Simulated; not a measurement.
# CH2NNa: results and run times by method

CH2NNa (SMILES C=[N][Na]) has 5 atoms, and is taken here as neutral and with spin multiplicity 3, which need not be its ground state. A run at the PBE0/def2-TZVPD level (127 basis functions) finished in 11 s, on 1 thread of an Arm Neoverse V2. Every run below took under a minute.

Neighbour distances: Na–N 2.09 Å, C–N 1.25 Å, C–H 1.13 Å. Single point, computed with an electronic-structure code. Settings: def2-TZVPD (127 functions); unrestricted. PBE0 took 11 s on 1 thread of an Arm Neoverse V2. Result: energy −256.07241 hartree.

Another geometry was used too. Neighbour distances: Na–N 2.05 Å, C–N 1.23 Å, C–H 1.11 Å. Single point, run with an electronic-structure code. Settings: def2-SVP (53 functions); unrestricted; no search from other starts. r²SCAN-D4 took 3.0 s on 1 thread of an Arm Neoverse V2. Result: energy −256.03461 hartree.

The PBE0/def2-TZVPD run was launched with `dft run input.yaml --threads 1 --pin off --max-ram 2610MiB --events-out events.jsonl --progress --plain --runs-dir runs`.

Each time is the wall time of a single run on a shared host, where other jobs can slow it. The program was a development build of December 2026, and later builds may differ in speed. Unless noted, its times include a search for a lower state from other starts. Results belong to these settings; their convergence is not shown here.
